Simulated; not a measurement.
# CH6NO at 3 levels of theory: results, times and hardware

CH6NO (SMILES CO[NH3+]) has 9 atoms, and is taken here with a charge of +1 and with spin multiplicity 1. A run at the CCSD(T)/def2-TZVP level (129 basis functions) took 29 s, on 1 thread of an Intel Xeon at 2.5 GHz (Skylake/Cascade Lake). Every run below took under a minute.

Neighbour distances: N–O 1.41 Å, C–O 1.42 Å, N–H 1.04 Å, C–H 1.09 Å. Single points, run with an electronic-structure code. Each run used 1 thread of an Intel Xeon at 2.5 GHz (Skylake/Cascade Lake).

| Method | Basis | Energy (hartree) | Wall time | Notes |
| --- | --- | --- | --- | --- |
| r²SCAN-D4 | def2-SVP (72 functions) | −171.12568 | 2.5 s | no search from other starts |
| HF | STO-3G (21 functions) | −168.24608 | 0.39 s |  |

No ratio is drawn from the two times, since the runs differ in settings.

Another geometry was used too. Neighbour distances: N–O 1.37 Å, C–O 1.43 Å, N–H 1.03 to 1.04 Å, C–H 1.10 Å. Single point, run with an electronic-structure code. Settings: def2-TZVP (129 functions). CCSD(T) (3 frozen orbitals) took 29 s on 1 thread of an Intel Xeon at 2.5 GHz (Skylake/Cascade Lake). Result: energy −171.08724 hartree, correlation energy −0.66269 hartree.

The CCSD(T)/def2-TZVP run was launched with `dft run input.yaml --threads 1 --pin off --max-ram 2610MiB --events-out events.jsonl --progress --plain --runs-dir runs`.

Each time is the wall time of a single run on a host shared with other jobs, which makes it rough. The times of the program are those of a development build of December 2026. Unless noted, its times include a search for a lower state from other starts. The results hold for the settings shown, and need not be converged.
